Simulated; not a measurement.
C2CoN2O4 at 3 levels of theory: results, times and hardware

C2CoN2O4 has 9 atoms, and is taken here as neutral and with spin multiplicity 2. A run at the PBE0-D4/def2-TZVP level (293 basis functions) needed 1.7 min, on 4 threads of an Arm Neoverse V2. Every run below took under five minutes.

Neighbour distances: Co–N 1.69 Å, Co–C 1.86 Å, N–O 1.14 Å, C–O 1.14 Å. Single points, computed with an electronic-structure code. Settings: def2-TZVP (293 functions); unrestricted; no search from other starts. Hardware for each run: 4 threads of an Arm Neoverse V2.

Method     Energy (hartree)  Wall time  Notes
PBE-D4     −1868.89381       11 s       started from an earlier run
r²SCAN-D4  −1869.33865       54 s       started from an earlier run
PBE0-D4    −1868.75777       1.7 min

No ratio to PBE-D4 is drawn for r²SCAN-D4 or PBE0-D4, because of different settings or a start from an earlier run. ⟨S²⟩ of the unrestricted determinant reaches 1.44, against 0.75 for a pure spin state.

The PBE0-D4 run was launched with:
    dft run in.yaml --threads 4 --pin off --events-out ev --progress --plain --max-ram 4787MiB

Each time is the wall time of a single run on a host shared with other jobs, which makes it rough. The program was a development build of December 2026, and later builds may differ in speed. The results hold for the settings shown, and need not be converged.
